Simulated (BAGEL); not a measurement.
# C2H4O2Si: results and run times by method

C2H4O2Si (SMILES C1=CO[SiH2]O1) has 9 atoms, and is taken here as neutral and with spin multiplicity 1. A run at the B3LYP/cc-pVDZ level (94 basis functions) needed 9.6 s in BAGEL, on 1 thread of an Arm Neoverse V1. Every run below took under a minute.

Neighbour distances include: Si–O 1.66 Å, C–O 1.37 Å, C–C 1.32 Å, Si–H 1.45 Å. Single points, run with BAGEL 1.2.2. Settings: cc-pVDZ (94 functions); density fitting with qzvpp-jkfit. Each one ran with 1 thread of an Arm Neoverse V1.
- HF: 1.6 s; energy −516.75789 hartree, HOMO–LUMO gap 12.60 eV, dipole 0.05 D
- B3LYP: 9.6 s; energy −518.59944 hartree, HOMO–LUMO gap 5.88 eV, dipole 0.14 D
- PBE0: 9.9 s; energy −518.20894 hartree, HOMO–LUMO gap 6.34 eV, dipole 0.13 D

No ratio to HF is drawn for B3LYP or PBE0, because of a very short run.

The B3LYP run was launched with `BAGEL_NUM_THREADS=1 BAGEL job.json > job.out`.

Times are wall-clock times, each measured once on a shared host, where other jobs can slow it. The results hold for the settings shown, and need not be converged.
